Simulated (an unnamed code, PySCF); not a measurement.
Timings for CH3B: PBE, CCSD(T) and more

CH3B has 5 atoms, and is taken here with a charge of +1 and with spin multiplicity 4, which need not be its ground state. A run at the CCSD(T)/def2-QZVPP level (204 basis functions) finished in 27 s in the unnamed code, on 4 threads of an Arm Neoverse V2.

Neighbour distances: B–C 1.50 Å, C–H 1.08 Å, B–H 1.20 Å. Single points, run with the unnamed code.

Method          Basis                       Energy (hartree)  Correlation energy (hartree)  Wall time  Hardware                                           Notes
BLYP            cc-pVDZ (43 functions)      −64.11556         –                             1.5 s      1 thread, Arm Neoverse V1                          unrestricted
PBE             cc-pVDZ (43 functions)      −64.04545         –                             1.6 s      1 thread, Arm Neoverse V1                          unrestricted
r²SCAN          cc-pVDZ (43 functions)      −64.10882         –                             1.7 s      1 thread, AMD EPYC 7R13 (Zen 3)                    unrestricted
HF              cc-pVDZ (43 functions)      −63.75776         –                             0.46 s     1 thread, Arm Neoverse V1                          unrestricted
B3LYP           cc-pVDZ (43 functions)      −64.15228         –                             1.1 s      1 thread, Arm Neoverse V1                          unrestricted
PBE0            cc-pVDZ (43 functions)      −64.05954         –                             0.75 s     1 thread, AMD EPYC 7R13 (Zen 3)                    unrestricted
ωB97X-V         cc-pVDZ (43 functions)      −64.11830         –                             4.0 s      1 thread, Arm Neoverse V1                          unrestricted
B2PLYP          cc-pVDZ (43 functions)      −64.06447         –                             1.4 s      1 thread, Arm Neoverse V1                          2 frozen orbitals; unrestricted
MP2             cc-pVDZ (43 functions)      −63.90581         −0.14805                      0.39 s     1 thread, Arm Neoverse V1                          no frozen orbitals; unrestricted; no search from other starts
RPA@PBE         cc-pVDZ (43 functions)      −64.06352         −0.32571                      2.1 s      1 thread, Arm Neoverse V1                          2 frozen orbitals; unrestricted
SC-NEVPT2(5,6)  STO-3G (13 functions)       −63.04060         –                             0.40 s     1 thread, Arm Neoverse V1                          frozen core; restricted open-shell; also forces
CCSD(T)         cc-pVDZ (43 functions)      −63.94125         −0.18349                      3.7 s      1 thread, Arm Neoverse V1                          2 frozen orbitals; unrestricted; also forces
CCSD(T)         def2-TZVPP (104 functions)  −63.99527         −0.21928                      2.2 s      1 × NVIDIA H100 + 1 thread, AMD EPYC 7R13 (Zen 3)  2 frozen orbitals; unrestricted
CCSD(T)         def2-QZVPP (204 functions)  −64.00892         −0.22994                      27 s       4 threads, Arm Neoverse V2                         2 frozen orbitals; unrestricted
CCSDT(Q)        cc-pVDZ (43 functions)      −63.94258         −0.18482                      21 s       1 thread, Arm Neoverse V1                          2 frozen orbitals; unrestricted

No ratio to PBE/cc-pVDZ is drawn for the higher levels, because of different hardware or settings or searches for a lower state. CCSDT(Q)/cc-pVDZ lies 1.33 millihartree below CCSD(T)/cc-pVDZ.

Another geometry was used too. Neighbour distances: B–C 1.51 Å, C–H 1.09 Å, B–H 1.21 Å. Single points, computed with PySCF 2.14.0 (with in-house routines). Settings: unrestricted. Hardware for each run: 1 thread of an Intel Xeon 6975P-C (Granite Rapids).

Method       Basis                            Energy (hartree)  Correlation energy (hartree)  Notes
HF           jun-cc-pV(T+d)Z (120 functions)  −63.77610         –                             density fitting
PBE0-D3(BJ)  ma-def2-TZVP (88 functions)      −64.08029         –                             density fitting
MP2          jun-cc-pV(T+d)Z (120 functions)  −63.95670         −0.18059                      2 frozen orbitals
CCSD(T)      jun-cc-pV(T+d)Z (120 functions)  −63.99672         −0.22062                      2 frozen orbitals

No ratio to HF/jun-cc-pV(T+d)Z is drawn for PBE0-D3(BJ)/ma-def2-TZVP, MP2/jun-cc-pV(T+d)Z or CCSD(T)/jun-cc-pV(T+d)Z, since the runs differ in settings. MP2/jun-cc-pV(T+d)Z gives 82 % of the correlation energy of CCSD(T)/jun-cc-pV(T+d)Z.

The CCSD(T)/def2-QZVPP run was launched with:
    dft run in.yaml --threads 4 --pin off --events-out ev --progress --plain --max-ram 9574MiB

Times are wall-clock times, each measured once on a shared host, where other jobs can slow it. Other jobs may have used the GPU too. The unnamed code was a development build of December 2026, and later builds may differ in speed. Unless noted, its times include a search for a lower state from other starts. Results belong to these settings; their convergence is not shown here.
